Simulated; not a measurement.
# ScSn31O64 at 3 levels of theory: results, times and hardware

The system is a supercell of composition ScSn31O64 with a charge of +1 per cell. A run at the HSE06 level (96 atoms, 1×1×1 k mesh) needed 54 s, on one NVIDIA H100 GPU and 4 threads of an AMD EPYC 7R13 (Zen 3), building on an earlier run.

Cell: 96 atoms, edges of 11.626, 11.626 and 13.654 Å, angles of 54°, 54° and 71.9°, 12.58 Å³ per atom. Single points with forces, computed with an electronic-structure code. Settings: a 1×1×1 k mesh; no spin polarisation. Each one ran with one NVIDIA H100 GPU and 4 threads of an AMD EPYC 7R13 (Zen 3).

| Method | Basis | Gap (eV) | Largest force (eV/Å) | Wall time | Notes |
| --- | --- | --- | --- | --- | --- |
| PBE | PAW (an earlier set), 420 eV | 0.41 | 0.013 | 8.4 s | started from an earlier run |
| r²SCAN | PAW (an earlier set), 500 eV | 0.41 | 0.320 | 10 s |  |
| HSE06 | PAW (an earlier set), 420 eV | 0.52 | 0.380 | 54 s | started from an earlier run; also populations and analysis of states |

No ratio to PBE is drawn for r²SCAN or HSE06, since the runs differ in settings. The gap is 0.11 eV wider with HSE06 than with PBE. At one k point in this cell, the results of HSE06 may be off.

Each time is the wall time of a single run on a host shared with other jobs, which makes it rough. Other jobs may have used the GPU too. The program was a development build of December 2026, and later builds may differ in speed. Gaps lie between the cell's highest filled and lowest empty level on the k mesh. Results belong to these settings; their convergence is not shown here.
